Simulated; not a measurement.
# Ga16BN15H at 4 levels of theory: results, times and hardware

The system is a supercell of composition Ga16BN15H with a charge of −1 per cell. A run at the HSE06 level (33 atoms, 1×1×1 shifted k mesh) needed 46 s, on 8 threads of an Arm Neoverse V1, building on an earlier run. Every run below took under a minute.

Cell: 33 atoms, edges of 6.437, 6.437 and 10.487 Å, angles of 90°, 90° and 120°, 11.40 Å³ per atom. Single points with forces, run with an electronic-structure code. Settings: a 1×1×1 shifted k mesh; no spin polarisation. Each one ran with 8 threads of an Arm Neoverse V1.

| Method | Basis | Gap (eV) | Largest force (eV/Å) | Wall time | Notes |
| --- | --- | --- | --- | --- | --- |
| LDA | PAW (an earlier set), 420 eV | 3.41 | 0.207 | 3.7 s |  |
| PBE | PAW (an earlier set), 550 eV | 3.46 | 0.027 | 5.4 s |  |
| r²SCAN | PAW (an earlier set), 500 eV | 3.87 | 0.225 | 6.6 s |  |
| HSE06 | PAW (an earlier set), 420 eV | 4.74 | 0.178 | 46 s | started from an earlier run; also populations and analysis of states |

No ratio to PBE is drawn for r²SCAN or HSE06, since the runs differ in settings. From LDA to HSE06 the gap goes from 3.41 to 4.74 eV. At one k point in this cell, the results of HSE06 may be off.

The HSE06 run was launched with `dft run input.yaml --threads 8 --pin off --max-ram 19783MiB --backend cpu --events-out ev --progress --plain --runs-dir out`.

Times are wall-clock times, each measured once on a host shared with other jobs, which makes it rough. The program was a development build of December 2026, and later builds may differ in speed. Gaps lie between the cell's highest filled and lowest empty level on the k mesh. The 1×1×1 mesh is coarse, and a denser one would cost more. Results belong to these settings; their convergence is not shown here.
